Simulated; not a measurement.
# Timings for Ag3BiAs: PBE and r²SCAN

The system is a crystal of composition Ag3BiAs. A run at the r²SCAN level (5 atoms, 8×8×6 k mesh) finished in 58 s, on 1 thread of an AMD EPYC 9R45 (Zen 5). Every run below took under five minutes.

Cell: 5 atoms, space group C2, edges of 4.473, 4.479 and 6.288 Å, angles of 100.6°, 100.6° and 107.2°, 22.89 Å³ per atom. Single points with forces and stress, run with an electronic-structure code. Settings: an 8×8×6 k mesh; no spin polarisation. Hardware for each run: 1 thread of an AMD EPYC 9R45 (Zen 5).

| Method | Basis | Gap (eV) | Pressure (GPa) | Largest force (eV/Å) | Wall time | Notes |
| --- | --- | --- | --- | --- | --- | --- |
| PBE | PAW, 420 eV | none | 0.0 | 0.004 | 2.0 min | also bands on a path, DOS, Bader charges, populations and fields on a grid |
| r²SCAN | PAW, 500 eV | none | −1.9 | 0.133 | 58 s |  |

No ratio is drawn from the two times, since the runs differ in settings.

The r²SCAN run was launched with `dft run input.yaml --threads 1 --pin off --max-ram 2560MiB --backend cpu --events-out ev --progress --plain --runs-dir out`.

Each time is the wall time of a single run on a shared host, where other jobs can slow it. The times of the program are those of a development build of December 2026. The results hold for the settings shown, and need not be converged.
